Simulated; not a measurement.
# Timings for CH2F2Si2: HF and r²SCAN

CH2F2Si2 (SMILES F[Si]1(F)C[Si]1) has 7 atoms, and is taken here as neutral and with spin multiplicity 1. A run at the r²SCAN-D4/def2-SVP level (88 basis functions) needed 0.96 s, on 1 thread of an AMD EPYC 9R45 (Zen 5). Every run below took under ten seconds.

Neighbour distances: Si–Si 2.29 Å, Si–F 1.62 to 1.63 Å, Si–C 1.91 to 1.97 Å, C–H 1.09 Å. Single points, run with an electronic-structure code. Each run used 1 thread of an AMD EPYC 9R45 (Zen 5).
- r²SCAN-D4 (def2-SVP, 88 functions; no search from other starts): 0.96 s; energy −817.46588 hartree, HOMO–LUMO gap 0.78 eV
- HF (STO-3G, 35 functions): 0.14 s; energy −805.77710 hartree

No ratio is drawn from the two times, since the runs differ in settings.

The r²SCAN-D4/def2-SVP run was launched with `dft run input.yaml --threads 1 --pin off --max-ram 2610MiB --events-out events.jsonl --progress --plain --runs-dir runs`.

Each time is the wall time of a single run on a shared host, where other jobs can slow it. The times of the program are those of a development build of December 2026. Unless noted, its times include a search for a lower state from other starts. The results hold for the settings shown, and need not be converged.
